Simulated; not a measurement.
# Timings for SiHSe: PBE, CCSDT(Q) and more

SiHSe has 3 atoms, and is taken here with a charge of +1 and with spin multiplicity 3, which need not be its ground state. A run at the CCSDT(Q)/cc-pVDZ level (50 basis functions) took 2.4 min, on 1 thread of an AMD EPYC. Every run below took under five minutes.

Neighbour distances: Si–Se 2.31 Å, Si–H 1.50 Å. Single points, run with an electronic-structure code.

| Method | Basis | Energy (hartree) | Correlation energy (hartree) | Wall time | Hardware | Notes |
| --- | --- | --- | --- | --- | --- | --- |
| PBE | cc-pVDZ (50 functions) | −2690.73051 | – | 29 s | 1 thread, AMD EPYC | unrestricted |
| B97M-V | cc-pVDZ (50 functions) | −2690.71914 | – | 45 s | 1 thread, AMD EPYC | unrestricted |
| r²SCAN | cc-pVDZ (50 functions) | −2691.19671 | – | 35 s | 1 thread, AMD EPYC | unrestricted; also forces |
| HF | cc-pVDZ (50 functions) | −2689.00194 | – | 12 s | 1 thread, AMD EPYC | unrestricted |
| B3LYP | cc-pVDZ (50 functions) | −2691.29258 | – | 25 s | 1 thread, AMD EPYC | unrestricted |
| CAM-B3LYP | cc-pVDZ (50 functions) | −2691.35867 | – | 17 s | 1 thread, AMD EPYC | unrestricted |
| ωB97M-V | cc-pVDZ (50 functions) | −2691.08005 | – | 51 s | 1 thread, AMD EPYC | unrestricted; also forces |
| B2PLYP | cc-pVDZ (50 functions) | −2690.68864 | – | 12 s | 1 thread, AMD EPYC | 19 frozen orbitals; unrestricted |
| RPA@PBE | cc-pVDZ (50 functions) | −2689.28248 | −0.30940 | 39 s | 1 thread, AMD EPYC | 19 frozen orbitals; unrestricted |
| CCSD(T) | cc-pVDZ (50 functions) | −2689.19024 | −0.18831 | 1.9 min | 1 thread, AMD EPYC | 19 frozen orbitals; unrestricted; also forces |
| CCSD(T) | def2-TZVPP (104 functions) | −2689.27947 | −0.24393 | 18 s | 1 × NVIDIA H100 + 2 threads, AMD EPYC 7R13 (Zen 3) | 19 frozen orbitals; restricted open-shell |
| CCSDT(Q) | cc-pVDZ (50 functions) | −2689.19280 | −0.19680 | 2.4 min | 1 thread, AMD EPYC | 19 frozen orbitals; restricted open-shell |

No ratio to PBE/cc-pVDZ is drawn for the higher levels, because of different hardware or settings or searches for a lower state. A busy host probably lengthened several of these runs.

The CCSDT(Q)/cc-pVDZ run was launched with `dft run in.yaml --threads 1 --pin off --events-out ev --progress --plain --max-ram 2393MiB`.

Each time is the wall time of a single run on a host shared with other jobs, which makes it rough. Other jobs may have used the GPU too. The times of the program are those of a development build of December 2026. Unless noted, its times include a search for a lower state from other starts. Results belong to these settings; their convergence is not shown here.
